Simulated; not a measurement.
# What B3LYP and PBE0 cost for C2H5LiSi

C2H5LiSi (SMILES [Li][C](C)=[SiH2]) has 9 atoms, and is taken here as neutral and with spin multiplicity 1. A geometry optimisation at the PBE0-D4/def2-TZVP level (143 basis functions) took 86 s, on 2 threads of an Arm Neoverse V1. Every run below took under five minutes.

Neighbour distances at the start include: Si–C 1.75 Å, C–C 1.54 Å, Li–C 1.91 Å, Si–H 1.47 to 1.48 Å. Geometry optimisations, run with an electronic-structure code.
- B3LYP-D4 (STO-3G, 29 functions; no search from other starts): 17 s on 1 thread of an Arm Neoverse V1; energy −371.75885 hartree, dipole 2.29 D
- PBE0-D4 (def2-TZVP, 143 functions): 86 s on 2 threads of an Arm Neoverse V1; energy −375.95269 hartree, dipole 4.23 D

No cost ratio is given, since the runs differ in hardware and settings.

The PBE0-D4/def2-TZVP run was launched with `dft run in.yaml --threads 2 --pin off --events-out ev --progress --plain --max-ram 4352MiB`.

Times are wall-clock times, each measured once on a host shared with other jobs, which makes it rough. The times of the program are those of a development build of December 2026. Unless noted, its times include a search for a lower state from other starts. The results hold for the settings shown, and need not be converged.
